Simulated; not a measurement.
# Timings for CH3BrClSi: r²SCAN, CCSD(T) and more

CH3BrClSi (SMILES C[Si+](Cl)Br) has 7 atoms, and is taken here with a charge of +1 and with spin multiplicity 1. A run at the CCSD(T)/def2-SVP level (97 basis functions) needed 9.9 s, on 1 thread of an Intel Xeon Platinum 8259CL (Cascade Lake). Every run below took under a minute.

Neighbour distances: Si–Br 2.13 Å, Si–Cl 1.99 Å, Si–C 1.83 Å, C–H 1.10 to 1.11 Å. Single points, computed with an electronic-structure code. Each one ran with 1 thread of an Intel Xeon Platinum 8259CL (Cascade Lake).
- PBE0 (def2-TZVPD, 210 functions; also forces): 15 s; energy −3362.98393 hartree, HOMO–LUMO gap 6.39 eV
- MP2 (def2-TZVPP, 205 functions; 20 frozen orbitals): 9.3 s; energy −3361.05921 hartree, correlation energy −0.73157 hartree
- CCSD(T) (def2-SVP, 97 functions; 20 frozen orbitals): 9.9 s; energy −3360.33489 hartree, correlation energy −0.63584 hartree

No ratio to PBE0/def2-TZVPD is drawn for MP2/def2-TZVPP or CCSD(T)/def2-SVP, since the runs differ in settings.

Another geometry was used too. Neighbour distances: Si–Br 2.16 Å, Si–Cl 1.94 Å, Si–C 1.87 Å, C–H 1.09 Å. Single point, computed with an electronic-structure code. Settings: def2-SVP (97 functions); no search from other starts. r²SCAN-D4 took 4.5 s on 1 thread of an Intel Xeon Platinum 8259CL (Cascade Lake). Result: energy −3362.89004 hartree, HOMO–LUMO gap 4.50 eV.

The CCSD(T)/def2-SVP run was launched with `dft run input.yaml --threads 1 --pin off --max-ram 2610MiB --events-out events.jsonl --progress --plain --runs-dir runs`.

Each time is the wall time of a single run on a shared host, where other jobs can slow it. The times of the program are those of a development build of December 2026. Unless noted, its times include a search for a lower state from other starts. The results hold for the settings shown, and need not be converged.
